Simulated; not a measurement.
# MgPtH5: results and run times by method

MgPtH5 has 7 atoms, and is taken here with a charge of −1 and with spin multiplicity 3, which need not be its ground state. A run at the PBE0-D4/def2-SVPD level (96 basis functions) took 1.7 s, on 4 threads of an Arm Neoverse V1. Every run below took under a minute.

Neighbour distances: Mg–Pt 2.47 Å, Pt–H 1.61 to 1.71 Å, Mg–H 2.02 Å. Single points, computed with an electronic-structure code. Settings: unrestricted; core potential. Each one ran with 4 threads of an Arm Neoverse V1.

| Method | Basis | Energy (hartree) | Wall time | Notes |
| --- | --- | --- | --- | --- |
| LDA | def2-TZVPPD | −321.31714 | 5.0 s |  |
| PBE-D4 | def2-TZVPPD | −322.38521 | 7.5 s |  |
| r²SCAN-D4 | def2-TZVPPD | −322.50062 | 5.6 s |  |
| B3LYP-D4 | def2-TZVPPD | −322.54236 | 3.7 s |  |
| PBE0-D4 | def2-SVPD (96 functions) | −322.25200 | 1.7 s |  |
| ωB97M-V | def2-TZVPPD | −322.31819 | 14 s |  |
| B2PLYP | def2-TZVPPD | −322.24118 | 6.0 s | 1 frozen orbital |

No ratio to PBE-D4/def2-TZVPPD is drawn for the higher levels, because of different settings or searches for a lower state.

The PBE0-D4/def2-SVPD run was launched with `dft run input.yaml --threads 4 --pin off --max-ram 10240MiB --backend cpu --events-out ev --progress --plain --runs-dir out`.

Each time is the wall time of a single run on a shared host, where other jobs can slow it. The times of the program are those of a development build of December 2026. Unless noted, its times include a search for a lower state from other starts. The results hold for the settings shown, and need not be converged.
